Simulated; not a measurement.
C2H3FO at 9 levels of theory: results, times and hardware

C2H3FO (SMILES FC1CO1) has 7 atoms, and is taken here as neutral and with spin multiplicity 3, which need not be its ground state. A run at the CCSD(T)/def2-SVPD level (110 basis functions) took 6.5 min, on 1 thread of an Arm Neoverse V1.

Neighbour distances: C–F 1.35 Å, C–O 1.37 to 1.44 Å, C–C 1.45 Å, C–H 1.09 Å. Single points, computed with an electronic-structure code. Settings: def2-SVPD (110 functions); unrestricted. Each one ran with 1 thread of an Arm Neoverse V1.

Method     Energy (hartree)  Correlation energy (hartree)  Wall time  Notes
BLYP       −252.52905        –                             24 s
PBE        −252.31576        –                             23 s
r²SCAN     −252.44764        –                             53 s
HF         −251.26394        –                             18 s
B3LYP      −252.57276        –                             35 s
CAM-B3LYP  −252.47794        –                             41 s
PBE0       −252.30692        –                             31 s
MP2        −251.89486        −0.63092                      49 s       4 frozen orbitals
CCSD(T)    −251.95300        −0.68906                      6.5 min    4 frozen orbitals

No ratio to PBE is drawn for the higher levels, because of different settings or searches for a lower state. MP2 gives 92 % of the correlation energy of CCSD(T).

The CCSD(T) run was launched with:
    dft run in.yaml --threads 1 --pin off --max-ram 2610MiB --events-out events.jsonl --progress --plain --runs-dir runs

Each time is the wall time of a single run on a host shared with other jobs, which makes it rough. The times of the program are those of a development build of December 2026. Unless noted, its times include a search for a lower state from other starts. The results hold for the settings shown, and need not be converged.
